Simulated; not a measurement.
# Timings for C4H4NO: r²SCAN, CCSD(T) and more

C4H4NO (SMILES CC(C#N)=C[O-]) has 10 atoms, and is taken here with a charge of −1 and with spin multiplicity 1. A run at the CCSD(T)/def2-SVPD level (155 basis functions) needed 27 s, on 4 threads of an Arm Neoverse V2. Every run below took under a minute.

Neighbour distances: C–O 1.25 Å, C–N 1.17 Å, C–C 1.41 to 1.51 Å, C–H 1.10 to 1.12 Å. Single points, computed with an electronic-structure code. Each run used 4 threads of an Arm Neoverse V2.
- MP2 (def2-TZVPPD, 293 functions; 6 frozen orbitals): 4.8 s; energy −284.31328 hartree, correlation energy −1.08214 hartree
- CCSD(T) (def2-SVPD, 155 functions; 6 frozen orbitals): 27 s; energy −283.90124 hartree, correlation energy −0.98433 hartree

No cost ratio is given, since the runs differ in settings.

Another geometry was used too. Neighbour distances: C–O 1.25 Å, C–N 1.16 Å, C–C 1.38 to 1.51 Å, C–H 1.09 to 1.12 Å. Single point, run with an electronic-structure code. Settings: def2-SVPD (155 functions); no search from other starts. r²SCAN-D4 took 1.3 s on 4 threads of an Arm Neoverse V2. Result: energy −284.48322 hartree.

The CCSD(T)/def2-SVPD run was launched with `dft run input.yaml --threads 4 --pin off --max-ram 7830MiB --events-out events.jsonl --progress --plain --runs-dir runs`.

Times are wall-clock times, each measured once on a host shared with other jobs, which makes it rough. The times of the program are those of a development build of December 2026. Unless noted, its times include a search for a lower state from other starts. Results belong to these settings; their convergence is not shown here.
